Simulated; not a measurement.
The cost of calculations on GaN2

GaN2 has 3 atoms, and is taken here with a charge of +1 and with spin multiplicity 5, which need not be its ground state. A run at the CCSDT(Q)/cc-pVDZ level (55 basis functions) took 36 s, on 1 thread of an Arm Neoverse V1. Every run below took under a minute.

Neighbour distances: Ga–N 1.81 Å. Single points, computed with an electronic-structure code. Settings: unrestricted.

Method    Basis                    Energy (hartree)  Correlation energy (hartree)  Wall time  Hardware                                            Notes
PBE       cc-pVDZ (55 functions)   −2033.34399       –                             3.0 s      1 thread, Arm Neoverse V1
B97M-V    cc-pVDZ (55 functions)   −2033.37466       –                             13 s       1 thread, Arm Neoverse V1
r²SCAN    cc-pVDZ (55 functions)   −2033.69546       –                             9.5 s      1 thread, Arm Neoverse V1
HF        cc-pVDZ (55 functions)   −2031.68765       –                             1.1 s      1 thread, Arm Neoverse V1
HSE06     cc-pVDZ (55 functions)   −2033.38308       –                             2.6 s      1 thread, Arm Neoverse V1
PBE0      cc-pVDZ (55 functions)   −2033.38817       –                             2.2 s      1 thread, Arm Neoverse V1
ωB97M-V   cc-pVDZ (55 functions)   −2033.62990       –                             9.5 s      1 thread, Arm Neoverse V1
B2PLYP    cc-pVDZ (55 functions)   −2033.25178       –                             3.1 s      1 thread, Arm Neoverse V1                           16 frozen orbitals
MP2       cc-pVDZ (55 functions)   −2031.91232       −0.22467                      2.7 s      1 thread, Arm Neoverse V1                           16 frozen orbitals; also forces
RPA@PBE   cc-pVDZ (55 functions)   −2032.08254       −0.43934                      4.9 s      1 thread, Arm Neoverse V1                           16 frozen orbitals
CCSD(T)   cc-pVDZ (55 functions)   −2031.95843       −0.27078                      4.8 s      1 thread, Arm Neoverse V1                           16 frozen orbitals
CCSD(T)   cc-pVTZ (103 functions)  −2032.12666       −0.33628                      9.0 s      1 × NVIDIA H100 + 2 threads, AMD EPYC 7R13 (Zen 3)  16 frozen orbitals; also forces
CCSDT(Q)  cc-pVDZ (55 functions)   −2031.96120       −0.27354                      36 s       1 thread, Arm Neoverse V1                           16 frozen orbitals

No ratio to PBE/cc-pVDZ is drawn for the higher levels, because of different hardware or settings or searches for a lower state. CCSDT(Q)/cc-pVDZ lies 2.77 millihartree below CCSD(T)/cc-pVDZ. A busy host probably lengthened the run of CCSD(T)/cc-pVTZ.

The CCSDT(Q)/cc-pVDZ run was launched with:
    dft run in.yaml --threads 1 --pin off --events-out ev --progress --plain --max-ram 2393MiB

Times are wall-clock times, each measured once on a host shared with other jobs, which makes it rough. Other jobs may have used the GPU too. The times of the program are those of a development build of December 2026. Unless noted, its times include a search for a lower state from other starts. The results hold for the settings shown, and need not be converged.
